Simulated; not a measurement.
# BeS2 at 9 levels of theory: results, times and hardware

BeS2 has 3 atoms, and is taken here with a charge of −1 and with spin multiplicity 4, which need not be its ground state. A run at the CCSD(T)/def2-TZVPPD level (124 basis functions) took 6.0 s, on 4 threads of an Arm Neoverse V2, building on an earlier run.

Neighbour distances: Be–S 1.97 Å. Single points, computed with an electronic-structure code. Settings: unrestricted; no search from other starts. Each run used 4 threads of an Arm Neoverse V2.

| Method | Basis | Energy (hartree) | Correlation energy (hartree) | Wall time | Notes |
| --- | --- | --- | --- | --- | --- |
| PBE-D4 | def2-TZVPD (114 functions) | −810.81565 | – | 0.80 s | started from an earlier run |
| r²SCAN-D4 | def2-TZVPD (114 functions) | −811.11969 | – | 1.9 s | started from an earlier run |
| HF | STO-3G (23 functions) | −800.65754 | – | 0.15 s |  |
| HSE06-D4 | def2-TZVPD (114 functions) | −810.85894 | – | 1.1 s | started from an earlier run |
| r²SCAN0-D4 | def2-TZVPD (114 functions) | −811.10499 | – | 2.2 s | started from an earlier run |
| r²SCANh-D4 | def2-TZVPD (114 functions) | −811.11352 | – | 2.0 s | started from an earlier run |
| MP2 | def2-TZVPD (114 functions) | −810.11270 | −0.37018 | 1.2 s | 10 frozen orbitals; started from an earlier run |
| RPA@PBE | def2-TZVPD (114 functions) | −810.40141 | −0.70377 | 1.1 s | 10 frozen orbitals; started from an earlier run |
| CCSD(T) | def2-TZVPPD (124 functions) | −810.19060 | −0.44801 | 6.0 s | 10 frozen orbitals; started from an earlier run |

No ratio to PBE-D4/def2-TZVPD is drawn for the higher levels, because of different settings or a start from an earlier run. The highest filled level lies above zero in at least one run, where the extra charge is then held only by the finite basis. The T1 diagnostic reaches 0.060, so coupled cluster is less dependable here than usual.

The CCSD(T)/def2-TZVPPD run was launched with `dft run in.yaml --threads 4 --pin off --events-out ev --progress --plain --max-ram 3916MiB`.

Each time is the wall time of a single run on a host shared with other jobs, which makes it rough. The program was a development build of December 2026, and later builds may differ in speed. Results belong to these settings; their convergence is not shown here.
